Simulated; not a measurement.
# How long does PBE0 take for B9P9H24?

B9P9H24 has 42 atoms, and is taken here with a charge of −1 and with spin multiplicity 2. A run at the PBE0-D4/def2-TZVP level (756 basis functions) finished in 15 s, on one NVIDIA H100 GPU and 2 threads of an AMD EPYC 7R13 (Zen 3). Every run below took under a minute.

Neighbour distances: B–P 1.95 to 1.99 Å, P–H 1.43 Å, B–H 1.22 Å. Single points, run with an electronic-structure code. Settings: unrestricted; no search from other starts; density fitting. Each one ran with one NVIDIA H100 GPU and 2 threads of an AMD EPYC 7R13 (Zen 3).

| Method | Basis | Energy (hartree) | Wall time | Notes |
| --- | --- | --- | --- | --- |
| PBE-D4 | def2-TZVP (756 functions) | −3309.02916 | 9.5 s | started from an earlier run |
| revPBE-D4 | aug-cc-pVDZ (666 functions) | −3310.19382 | 17 s |  |
| PBE0-D4 | def2-TZVP (756 functions) | −3309.37283 | 15 s |  |

No ratio to PBE-D4/def2-TZVP is drawn for PBE0-D4/def2-TZVP, since the runs differ in settings. The highest filled level lies above zero in at least one run, where the extra charge is then held only by the finite basis.

The PBE0-D4/def2-TZVP run was launched with `dft run in.yaml --threads 2 --pin off --events-out ev --progress --plain --max-ram 22528MiB --backend cuda --devices 0, --max-vram 18GiB`.

Times are wall-clock times, each measured once on a shared host, where other jobs can slow it. Other jobs may have used the GPU too. The times of the program are those of a development build of December 2026. The results hold for the settings shown, and need not be converged.
